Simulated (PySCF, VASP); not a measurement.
# CHFGaN at 3 levels of theory: results, times and hardware

The system is CHFGaN in a periodic box. A run at the G₀W₀@PBE0 level (5 atoms, 1×1×1 k mesh) finished in 77 s in PySCF, on 2 threads of an Intel Xeon at 2.7 GHz, building on an earlier run.

Cell: 5 atoms, edges of 12.000, 13.000 and 12.000 Å, angles of 90°. Single points, run with PySCF 2.14.0. Settings: Gaussian basis pob-tzvp-rev2 (all-electron); a 1×1×1 k mesh; no spin polarisation; integrals read from an earlier run. Hardware for each run: 2 threads of an Intel Xeon at 2.7 GHz.
- RPA@PBE (12 frozen bands; time includes a second solve with a finite-size correction): 68 s; correlation energy −6.006 eV/atom
- G₀W₀@PBE0 (12 frozen bands): 77 s; gap 12.39 eV

No cost ratio is given, because of a start from an earlier run. The 12.39 eV of G₀W₀@PBE0 is a quasiparticle gap; its starting point has 7.88 eV.

The cell is the same as above. Single point with forces and stress, computed with VASP 6.6.1. Settings: plane waves to 520 eV with PAW (C, F, Ga_d, H, N); a 1×1×1 k mesh; no spin polarisation. PBE result: gap 5.11 eV, largest force 1.944 eV/Å.

The forces show that the atoms are well away from equilibrium.

The G₀W₀@PBE0 run was launched with `OMP_NUM_THREADS=2 python -u run.py > log`.

Times are wall-clock times, each measured once on a host shared with other jobs, which makes it rough. Gaps lie between the cell's highest filled and lowest empty level on the k mesh. Results belong to these settings; their convergence is not shown here.
